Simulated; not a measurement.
CsAg3Cu at 2 levels of theory: results, times and hardware

The system is a crystal of composition CsAg3Cu. A run at the r²SCAN level (5 atoms, 6×6×6 k mesh) needed 24 s, on 1 thread of an Arm Neoverse V2.

Cell: 5 atoms, space group P6/mmm, edges of 5.472, 5.472 and 6.482 Å, angles of 90°, 90° and 120°, 33.62 Å³ per atom. Single points with forces and stress, computed with an electronic-structure code. Settings: a 6×6×6 k mesh; no spin polarisation. Hardware for each run: 1 thread of an Arm Neoverse V2.

Method  Basis        Gap (eV)  Pressure (GPa)  Wall time  Notes
PBE     PAW, 420 eV  none      0.0             66 s       also bands on a path, DOS, Bader charges, populations and fields on a grid
r²SCAN  PAW, 500 eV  none      −1.4            24 s

No ratio is drawn from the two times, since the runs differ in settings.

The r²SCAN run was launched with:
    dft run input.yaml --threads 1 --pin off --max-ram 2560MiB --backend cpu --events-out ev --progress --plain --runs-dir out

Each time is the wall time of a single run on a shared host, where other jobs can slow it. The times of the program are those of a development build of December 2026. The results hold for the settings shown, and need not be converged.
